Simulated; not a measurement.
How long does r²SCAN take for SiSbNH6S?

SiSbNH6S (SMILES [NH2][SbH][S][SiH3]) has 10 atoms, and is taken here as neutral and with spin multiplicity 1. A run at the r²SCAN-D4/def2-SVP level (106 basis functions) needed 6.0 s, on 2 threads of an AMD EPYC (Zen 3). Every run below took under ten seconds.

Neighbour distances include: Sb–S 2.45 Å, Sb–N 2.02 Å, Si–S 2.13 Å, Sb–H 1.70 Å. Single points, run with an electronic-structure code. Hardware for each run: 2 threads of an AMD EPYC (Zen 3).

Method     Basis                     Energy (hartree)  Wall time  Notes
r²SCAN-D4  def2-SVP (106 functions)  −986.07152        6.0 s      no search from other starts; core potential
HF         STO-3G (56 functions)     −6987.41226       2.9 s

No cost ratio is given, since the runs differ in settings.

The r²SCAN-D4/def2-SVP run was launched with:
    dft run input.yaml --threads 2 --pin off --max-ram 4350MiB --events-out events.jsonl --progress --plain --runs-dir runs

Times are wall-clock times, each measured once on a shared host, where other jobs can slow it. The program was a development build of December 2026, and later builds may differ in speed. Unless noted, its times include a search for a lower state from other starts. The results hold for the settings shown, and need not be converged.
